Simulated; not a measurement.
Timings for Sn32S63: r²SCAN and HSE06

The system is a supercell of composition Sn32S63 with a charge of +2 per cell. A run at the HSE06 level (95 atoms, 1×1×1 shifted k mesh) took 46 s, on one NVIDIA H100 GPU and 4 threads of an AMD EPYC 7R13 (Zen 3). Every run below took under a minute.

Cell: 95 atoms, edges of 16.979, 16.979 and 13.519 Å, angles of 124.5°, 124.5° and 95.6°, 21.94 Å³ per atom. Single points with forces, computed with an electronic-structure code. Settings: a 1×1×1 shifted k mesh; no spin polarisation. Each run used one NVIDIA H100 GPU and 4 threads of an AMD EPYC 7R13 (Zen 3).

Method  Basis                         Gap (eV)  Largest force (eV/Å)  Wall time
r²SCAN  PAW (an earlier set), 500 eV  1.58      0.342                 6.6 s
HSE06   PAW (an earlier set), 420 eV  2.13      0.540                 46 s

No ratio is drawn from the two times, since the runs differ in settings.

Each time is the wall time of a single run on a shared host, where other jobs can slow it. Other jobs may have used the GPU too. The program was a development build of December 2026, and later builds may differ in speed. Gaps lie between the cell's highest filled and lowest empty level on the k mesh. The 1×1×1 mesh is coarse, and a denser one would cost more. The results hold for the settings shown, and need not be converged.
